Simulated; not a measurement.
# What PBE and r²SCAN cost for Cu16H2S

The system is a slab of composition Cu16H2S. A run at the r²SCAN level (19 atoms, 6×6×1 k mesh) needed 56 s, on 4 threads of an Intel Xeon 6975P-C (Granite Rapids). Every run below took under a minute.

Cell: 19 atoms, edges of 5.105, 5.105 and 22.753 Å, angles of 90°, 90° and 60°. Single points with forces, computed with an electronic-structure code. Settings: a 6×6×1 k mesh; no spin polarisation.

| Method | Basis | Gap (eV) | Largest force (eV/Å) | Wall time | Hardware |
| --- | --- | --- | --- | --- | --- |
| PBE | PAW, 420 eV | none | 0.297 | 13 s | 1 × NVIDIA H100 + 2 threads, AMD EPYC 7R13 (Zen 3) |
| PBEsol | PAW, 420 eV | none | 0.324 | 15 s | 1 × NVIDIA H100 + 2 threads, AMD EPYC 7R13 (Zen 3) |
| r²SCAN | PAW, 500 eV | none | 0.412 | 56 s | 4 threads, Intel Xeon 6975P-C (Granite Rapids) |
| r²SCAN | PAW, 500 eV | none | 0.412 | 16 s | 1 × NVIDIA H100 + 2 threads, AMD EPYC 7R13 (Zen 3) |

No ratio to PBE is drawn for r²SCAN (CPU) or r²SCAN (GPU), since the runs differ in hardware or settings.

The r²SCAN (CPU) run was launched with `dft run input.yaml --threads 4 --pin off --max-ram 8192MiB --backend cpu --events-out ev --progress --plain --runs-dir out`.

Times are wall-clock times, each measured once on a shared host, where other jobs can slow it. Other jobs may have used the GPU too. The program was a development build of December 2026, and later builds may differ in speed. The results hold for the settings shown, and need not be converged.
